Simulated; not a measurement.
# How long does CCSD(T) take for C3H9BClNSi?

C3H9BClNSi (SMILES BN(CC=C)[SiH2]Cl) has 16 atoms, and is taken here as neutral and with spin multiplicity 1. A run at the CCSD(T)/def2-SVP level (151 basis functions) finished in 21 s, on 8 threads of an Arm Neoverse V1. Every run below took under a minute.

Neighbour distances include: Si–Cl 2.05 Å, Si–N 1.74 Å, C–N 1.46 Å, B–N 1.40 Å. Single points, run with an electronic-structure code. Each run used 8 threads of an Arm Neoverse V1.

| Method | Basis | Energy (hartree) | Correlation energy (hartree) | HOMO–LUMO gap (eV) | Dipole (D) | Wall time | Notes |
| --- | --- | --- | --- | --- | --- | --- | --- |
| BLYP-D4 | def2-TZVPP (365 functions) | −949.12524 | – | 5.02 | – | 6.0 s |  |
| revPBE-D4 | def2-TZVPP (365 functions) | −949.02959 | – | 5.07 | – | 6.0 s |  |
| B97M-V | def2-TZVPP (365 functions) | −949.01250 | – | 5.47 | – | 17 s |  |
| r²SCAN-D4 | def2-TZVPP (365 functions) | −949.02207 | – | 5.56 | 1.68 | 10 s | also forces |
| HSE06-D4 | def2-TZVPP (365 functions) | −948.66083 | – | 6.32 | – | 11 s |  |
| PBE0-D4 | def2-TZVPP (365 functions) | −948.68821 | – | 7.10 | – | 9.5 s |  |
| r²SCAN0-D4 | def2-TZVPP (365 functions) | −948.99913 | – | 7.44 | – | 13 s |  |
| B2PLYP | def2-TZVPP (365 functions) | −948.76785 | – | – | – | 15 s | 15 frozen orbitals |
| MP2 | def2-TZVPP (365 functions) | −947.70628 | −1.11681 | – | – | 12 s | 15 frozen orbitals |
| RPA@PBE | def2-TZVPP (365 functions) | −948.39632 | −1.88510 | – | – | 13 s | 15 frozen orbitals |
| CCSD(T) | def2-SVP (151 functions) | −947.10477 | −0.99853 | – | – | 21 s | 15 frozen orbitals |

On like hardware and at like settings, B2PLYP/def2-TZVPP took about 2.4 times as long as BLYP-D4/def2-TZVPP, MP2/def2-TZVPP about 1.9 times and RPA@PBE/def2-TZVPP about 2.1 times. No ratio to BLYP-D4/def2-TZVPP is drawn for r²SCAN-D4/def2-TZVPP or CCSD(T)/def2-SVP, since the runs differ in settings.

The CCSD(T)/def2-SVP run was launched with `dft run in.yaml --threads 8 --pin off --events-out ev --progress --plain --max-ram 18278MiB`.

Each time is the wall time of a single run on a shared host, where other jobs can slow it. The times of the program are those of a development build of December 2026. Unless noted, its times include a search for a lower state from other starts. The results hold for the settings shown, and need not be converged.
